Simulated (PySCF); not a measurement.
# The cost of calculations on C4H7ClGe

C4H7ClGe (SMILES Cl[CH]1C=C[CH2][GeH2]1) has 13 atoms, and is taken here as neutral and with spin multiplicity 1. An NMR calculation at the PBE0/pcSseg-1 level (168 basis functions) finished in 30 s in PySCF, on 1 thread of an Arm Neoverse V1.

Neighbour distances include: Ge–C 1.97 to 1.98 Å, C–Cl 1.81 Å, C–C 1.34 to 1.50 Å, Ge–H 1.53 to 1.54 Å. NMR calculations, computed with PySCF 2.14.0 (with in-house routines). Settings: density fitting. Hardware for each run: 1 thread of an Arm Neoverse V1.
- B97-2 (pcSseg-2, 348 functions): 80 s; mean C shielding 93.7 ppm, mean H shielding 27.13 ppm, HOMO–LUMO gap 6.69 eV
- PBE0 (pcSseg-1, 168 functions; also field gradients and fields on a grid): 30 s; mean C shielding 95.9 ppm, mean H shielding 27.09 ppm, HOMO–LUMO gap 7.07 eV

No cost ratio is given, since the runs differ in settings.

Each time is the wall time of a single run on a shared host, where other jobs can slow it. The results hold for the settings shown, and need not be converged.
